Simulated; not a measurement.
How long does r²SCAN take for SiPNH5?

SiPNH5 (SMILES [NH]P[SiH3]) has 8 atoms, and is taken here as neutral and with spin multiplicity 2. A run at the r²SCAN-D4/def2-SVP level (75 basis functions) took 5.4 s, on 1 thread of an Intel Xeon at 2.5 GHz (Skylake/Cascade Lake). Every run below took under ten seconds.

Neighbour distances include: Si–P 2.28 Å, P–N 1.58 Å, P–H 1.40 Å, Si–H 1.46 Å. Single points, run with an electronic-structure code. Settings: unrestricted. Each run used 1 thread of an Intel Xeon at 2.5 GHz (Skylake/Cascade Lake).

Method     Basis                    Energy (hartree)  Wall time  Notes
r²SCAN-D4  def2-SVP (75 functions)  −688.20893        5.4 s      no search from other starts
HF         STO-3G (28 functions)    −679.10172        0.72 s

No cost ratio is given, since the runs differ in settings.

The r²SCAN-D4/def2-SVP run was launched with:
    dft run input.yaml --threads 1 --pin off --max-ram 2610MiB --events-out events.jsonl --progress --plain --runs-dir runs

Each time is the wall time of a single run on a shared host, where other jobs can slow it. The program was a development build of December 2026, and later builds may differ in speed. Unless noted, its times include a search for a lower state from other starts. The results hold for the settings shown, and need not be converged.
